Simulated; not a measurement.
# The cost of calculations on C12H24Cl3MnO3

C12H24Cl3MnO3 has 43 atoms, and is taken here with a charge of +1 and with spin multiplicity 4, which need not be its ground state. A run at the B3LYP-D4/def2-TZVP level (765 basis functions) finished in 16 s, on one NVIDIA H100 GPU and 2 threads of an AMD EPYC 7R13 (Zen 3), building on an earlier run.

Neighbour distances include: Mn–Cl 2.23 to 2.29 Å, Mn–O 2.07 to 2.35 Å, C–O 1.44 to 1.46 Å, C–C 1.52 to 1.55 Å. Single points, computed with an electronic-structure code. Settings: def2-TZVP (765 functions); unrestricted; no search from other starts; density fitting. Hardware for each run: one NVIDIA H100 GPU and 2 threads of an AMD EPYC 7R13 (Zen 3).

| Method | Energy (hartree) | Wall time | Notes |
| --- | --- | --- | --- |
| LDA | −3216.39325 | 11 s | started from an earlier run |
| PBE-D4 | −3227.56997 | 12 s | started from an earlier run |
| r²SCAN-D4 | −3228.71253 | 17 s | started from an earlier run |
| B3LYP-D4 | −3229.32795 | 16 s | started from an earlier run |
| HSE06-D4 | −3227.64949 | 22 s | started from an earlier run |
| PBE0-D4 | −3227.71978 | 23 s |  |

No ratio to PBE-D4 is drawn for the higher levels, because of different settings or a start from an earlier run. ⟨S²⟩ of the unrestricted determinant reaches 4.51, against 3.75 for a pure spin state.

The B3LYP-D4 run was launched with `dft run in.yaml --threads 2 --pin off --events-out ev --progress --plain --max-ram 22528MiB --backend cuda --devices 0, --max-vram 18GiB`.

Times are wall-clock times, each measured once on a shared host, where other jobs can slow it. Other jobs may have used the GPU too. The program was a development build of December 2026, and later builds may differ in speed. The results hold for the settings shown, and need not be converged.
